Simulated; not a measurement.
# ScHO2 at 4 levels of theory: results, times and hardware

The system is a crystal of composition ScHO2. A run at the HSE06 level (16 atoms, 2×4×4 k mesh) needed 68 s, on one NVIDIA H100 GPU and 2 threads of an AMD EPYC 7R13 (Zen 3). Every run below took under five minutes.

Cell: 16 atoms, space group Pnma, edges of 10.304, 3.213 and 4.781 Å, angles of 90°, 9.89 Å³ per atom. Single points with forces, stress and bands on a path, run with an electronic-structure code. Settings: no spin polarisation. Each run used one NVIDIA H100 GPU and 2 threads of an AMD EPYC 7R13 (Zen 3).

| Method | Basis | k mesh | Gap (eV) | Pressure (GPa) | Largest force (eV/Å) | Wall time | Notes |
| --- | --- | --- | --- | --- | --- | --- | --- |
| PBE | PAW, 420 eV | 4×8×6 | 4.70 | 3.5 | 0.414 | 18 s |  |
| r²SCAN | PAW, 500 eV | 4×8×6 | 5.23 | 0.0 | 0.003 | 15 s | also fields on a grid |
| HSE06 | PAW, 420 eV | 2×4×4 | 6.55 | −0.5 | 0.133 | 68 s |  |
| PBE0 | PAW, 420 eV | 2×4×4 | 7.31 | −0.5 | 0.134 | 77 s | also fields on a grid |

No ratio to PBE is drawn for r²SCAN, HSE06 or PBE0, since the runs differ in settings.

Starting cell: 16 atoms, space group Pnma, edges of 10.365, 3.234 and 4.819 Å, angles of 90°, 10.10 Å³ per atom. Relaxation of cell and atoms, computed with an electronic-structure code. Settings: plane waves to 500 eV with PAW; a 2×8×6 k mesh; no spin polarisation. r²SCAN took 25 s on one NVIDIA H100 GPU and 2 threads of an AMD EPYC 7R13 (Zen 3). Result: relaxed volume 9.89 Å³/atom, gap 5.23 eV.

Times are wall-clock times, each measured once on a shared host, where other jobs can slow it. Other jobs may have used the GPU too. The times of the program are those of a development build of December 2026. Gaps are read on the k mesh, which can miss the band edges. The results hold for the settings shown, and need not be converged.
